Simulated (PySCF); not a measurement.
# C6H5N2: results and run times by method

C6H5N2 (SMILES CC#Cc1ncc[n-]1) has 13 atoms, and is taken here with a charge of −1 and with spin multiplicity 1. A TDDFT calculation at the HSE06/aug-pcSseg-1 level (253 basis functions) took 48 s in PySCF, on 1 thread of an Arm Neoverse V2. Every run below took under a minute.

Neighbour distances: C–N 1.35 Å, C–C 1.21 to 1.45 Å, C–H 1.08 to 1.09 Å. TDDFT calculations with polarisability, run with PySCF 2.14.0 (with in-house routines). Settings: density fitting. Each one ran with 1 thread of an Arm Neoverse V2.
- HSE06 (aug-pcSseg-1, 253 functions; 3 singlets): 48 s; lowest singlet excitation 2.56 eV, HOMO–LUMO gap 2.65 eV
- PBE0 (def2-SVPD, 200 functions; 6 singlets and 2 triplets; also fields on a grid): 29 s; lowest singlet excitation 3.84 eV, HOMO–LUMO gap 4.57 eV

No ratio is drawn from the two times, since the runs differ in settings.

Times are wall-clock times, each measured once on a shared host, where other jobs can slow it. Results belong to these settings; their convergence is not shown here.
